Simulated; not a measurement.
# The cost of calculations on C6H5NOS

C6H5NOS (SMILES C=Cc1ncc(C=O)s1) has 14 atoms, and is taken here as neutral and with spin multiplicity 1. A run at the CCSD(T)/def2-SVP level (155 basis functions) took 2.6 min, on 2 threads of an Intel Xeon at 2.5 GHz (Skylake/Cascade Lake). Every run below took under five minutes.

Neighbour distances include: C–S 1.74 to 1.76 Å, C–O 1.22 Å, C–N 1.33 to 1.35 Å, C–C 1.35 to 1.46 Å. Single points, run with an electronic-structure code. Hardware for each run: 2 threads of an Intel Xeon at 2.5 GHz (Skylake/Cascade Lake).

| Method | Basis | Energy (hartree) | Correlation energy (hartree) | Wall time | Notes |
| --- | --- | --- | --- | --- | --- |
| MP2 | def2-TZVPP (360 functions) | −758.60552 | −1.54191 | 63 s | 13 frozen orbitals |
| CCSD(T) | def2-SVP (155 functions) | −757.86815 | −1.35397 | 2.6 min | 13 frozen orbitals |

No cost ratio is given, since the runs differ in settings.

Another geometry was used too. Neighbour distances include: C–S 1.73 to 1.75 Å, C–O 1.21 Å, C–N 1.30 to 1.33 Å, C–C 1.33 to 1.44 Å. Single point, run with an electronic-structure code. Settings: def2-SVP (155 functions); no search from other starts. r²SCAN-D4 took 9.3 s on 2 threads of an Intel Xeon at 2.5 GHz (Skylake/Cascade Lake). Result: energy −759.16686 hartree, HOMO–LUMO gap 2.98 eV.

The CCSD(T)/def2-SVP run was launched with `dft run input.yaml --threads 2 --pin off --max-ram 5220MiB --events-out events.jsonl --progress --plain --runs-dir runs`.

Each time is the wall time of a single run on a shared host, where other jobs can slow it. The program was a development build of December 2026, and later builds may differ in speed. Unless noted, its times include a search for a lower state from other starts. Results belong to these settings; their convergence is not shown here.
